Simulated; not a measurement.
# The cost of calculations on MgGe63

The system is a supercell of composition MgGe63 with a charge of +1 per cell. A run at the HSE06 level (64 atoms, 1×1×1 shifted k mesh) needed 89 s, on one NVIDIA GB200 GPU and 8 threads of an Arm Neoverse V2. Every run below took under five minutes.

Cell: 64 atoms, edges of 11.351 Å, angles of 90°, 22.85 Å³ per atom. Single point with forces, populations and analysis of states, run with an electronic-structure code. Settings: plane waves to 420 eV with PAW; a 1×1×1 shifted k mesh; spin-polarised; symmetry off. HSE06 took 89 s on one NVIDIA GB200 GPU and 8 threads of an Arm Neoverse V2. Result: largest force 0.181 eV/Å.

At one k point in this cell, the results of HSE06 may be off.

Starting cell: 64 atoms, edges of 11.351 Å, angles of 90°, 22.85 Å³ per atom. Its atoms' positions may differ from those above. Relaxation of the atoms, run with an electronic-structure code. Further output: populations. Settings: plane waves to 420 eV with PAW; a 1×1×1 shifted k mesh; spin-polarised; symmetry off. PBEsol took 7.5 s on one NVIDIA GB200 GPU and 8 threads of an Arm Neoverse V2. Result: gap 0.08 eV, net moment 1.00 μB.

The HSE06 run was launched with `dft run in.yaml --threads 8 --pin off --max-ram 118750MiB --runs-dir r --events-out ev --progress --plain --backend cuda --devices 0, --max-vram 170GiB`.

Each time is the wall time of a single run on a shared host, where other jobs can slow it. Other jobs may have used the GPU too. The times of the program are those of a development build of December 2026. With spin, its times can include a search for a lower state. Gaps lie between the cell's highest filled and lowest empty level on the k mesh. Results belong to these settings; their convergence is not shown here.
